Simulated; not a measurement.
# Timings for Mo31AlS63: PBE, HSE06 and more

The system is a supercell of composition Mo31AlS63. A run at the HSE06 level (95 atoms, 1×1×1 shifted k mesh) took 2.4 min, on one NVIDIA H100 GPU and 4 threads of an AMD EPYC 7R13 (Zen 3), building on an earlier run.

Cell: 95 atoms, edges of 12.489, 12.489 and 12.083 Å, angles of 90°, 90° and 120°, 17.18 Å³ per atom. Single points with forces, computed with an electronic-structure code. Settings: spin-polarised; total moment held. Each one ran with one NVIDIA H100 GPU and 4 threads of an AMD EPYC 7R13 (Zen 3).

| Method | Basis | k mesh | Gap (eV) | Largest force (eV/Å) | Net moment (μB) | Wall time | Notes |
| --- | --- | --- | --- | --- | --- | --- | --- |
| PBE | PAW (an earlier set), 420 eV | 2×2×2 shifted | 0.05 | 0.132 | 1.00 | 45 s | started from an earlier run; also populations, field gradients and analysis of states |
| r²SCAN | PAW (an earlier set), 500 eV | 1×1×1 shifted | 0.34 | 0.235 | 1.00 | 12 s |  |
| HSE06 | PAW (an earlier set), 420 eV | 1×1×1 shifted | – | 0.598 | – | 2.4 min | started from an earlier run; also populations, field gradients and analysis of states |

No ratio to PBE is drawn for r²SCAN or HSE06, since the runs differ in settings. At one k point in this cell, the results of HSE06 may be off.

Each time is the wall time of a single run on a shared host, where other jobs can slow it. Other jobs may have used the GPU too. The times of the program are those of a development build of December 2026. With spin, its times can include a search for a lower state. Gaps lie between the cell's highest filled and lowest empty level on the k mesh. Results belong to these settings; their convergence is not shown here.
